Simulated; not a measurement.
# What HF and r²SCAN cost for GaSi2H6O2Cl

GaSi2H6O2Cl has 12 atoms, and is taken here as neutral and with spin multiplicity 1. A run at the r²SCAN-D4/def2-SVP level (144 basis functions) finished in 4.5 s, on 2 threads of an Intel Xeon Platinum 8259CL (Cascade Lake).

Neighbour distances include: Ga–Cl 2.10 Å, Ga–Si 2.39 to 2.81 Å, Ga–O 1.93 Å, Si–O 1.58 to 1.70 Å. Single points, run with an electronic-structure code. Hardware for each run: 2 threads of an Intel Xeon Platinum 8259CL (Cascade Lake).

| Method | Basis | Energy (hartree) | HOMO–LUMO gap (eV) | Wall time | Notes |
| --- | --- | --- | --- | --- | --- |
| r²SCAN-D4 | def2-SVP (144 functions) | −3117.41587 | 5.40 | 4.5 s | no search from other starts |
| HF | STO-3G (61 functions) | −3078.00478 | – | 1.2 s |  |

No ratio is drawn from the two times, since the runs differ in settings.

The r²SCAN-D4/def2-SVP run was launched with `dft run input.yaml --threads 2 --pin off --max-ram 6090MiB --events-out events.jsonl --progress --plain --runs-dir runs`.

Each time is the wall time of a single run on a host shared with other jobs, which makes it rough. The program was a development build of December 2026, and later builds may differ in speed. Unless noted, its times include a search for a lower state from other starts. The results hold for the settings shown, and need not be converged.
